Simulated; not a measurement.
# What LDA and CCSD(T) cost for C2HBrFN

C2HBrFN (SMILES N#CC(F)Br) has 6 atoms, and is taken here as neutral and with spin multiplicity 1. A run at the CCSD(T)/def2-TZVPP level (186 basis functions) took 2.2 min, on 2 threads of an Arm Neoverse V1. Every run below took under five minutes.

Neighbour distances include: C–Br 1.94 Å, C–F 1.35 Å, C–N 1.15 Å, C–C 1.46 Å. Single points, computed with an electronic-structure code. Hardware for each run: 2 threads of an Arm Neoverse V1.

| Method | Basis | Energy (hartree) | Correlation energy (hartree) | HOMO–LUMO gap (eV) | Dipole (D) | Wall time | Notes |
| --- | --- | --- | --- | --- | --- | --- | --- |
| LDA | def2-TZVPP (186 functions) | −2800.28896 | – | 4.99 | – | 1.4 s |  |
| BLYP-D4 | def2-TZVPP (186 functions) | −2805.61771 | – | 5.02 | – | 2.2 s |  |
| B97M-V | def2-TZVPP (186 functions) | −2805.11223 | – | 5.81 | – | 11 s |  |
| r²SCAN-D4 | def2-TZVPP (186 functions) | −2805.48888 | – | 5.57 | 2.57 | 5.5 s | also forces |
| HSE06-D4 | def2-TZVPP (186 functions) | −2805.06750 | – | 6.64 | – | 4.7 s |  |
| PBE0-D4 | def2-TZVPP (186 functions) | −2805.07380 | – | 7.43 | – | 3.7 s |  |
| r²SCAN0-D4 | def2-TZVPP (186 functions) | −2805.45152 | – | 7.74 | – | 7.0 s |  |
| B2PLYP | def2-TZVPP (186 functions) | −2805.08254 | – | – | – | 7.0 s | 13 frozen orbitals |
| MP2 | def2-QZVPP (347 functions) | −2804.13359 | −1.39482 | – | – | 23 s | 13 frozen orbitals |
| RPA@PBE | def2-TZVPP (186 functions) | −2804.15743 | −1.53722 | – | – | 6.0 s | 13 frozen orbitals |
| CCSD(T) | def2-TZVPP (186 functions) | −2803.75198 | −1.07198 | – | – | 2.2 min | 13 frozen orbitals |

With matching settings and hardware, B2PLYP/def2-TZVPP took about 5.0 times as long as LDA/def2-TZVPP, RPA@PBE/def2-TZVPP about 4.3 times and CCSD(T)/def2-TZVPP about 96 times. No ratio to LDA/def2-TZVPP is drawn for r²SCAN-D4/def2-TZVPP or MP2/def2-QZVPP, since the runs differ in settings.

The CCSD(T)/def2-TZVPP run was launched with `dft run in.yaml --threads 2 --pin off --events-out ev --progress --plain --max-ram 4352MiB`.

Times are wall-clock times, each measured once on a shared host, where other jobs can slow it. The times of the program are those of a development build of December 2026. Unless noted, its times include a search for a lower state from other starts. Results belong to these settings; their convergence is not shown here.
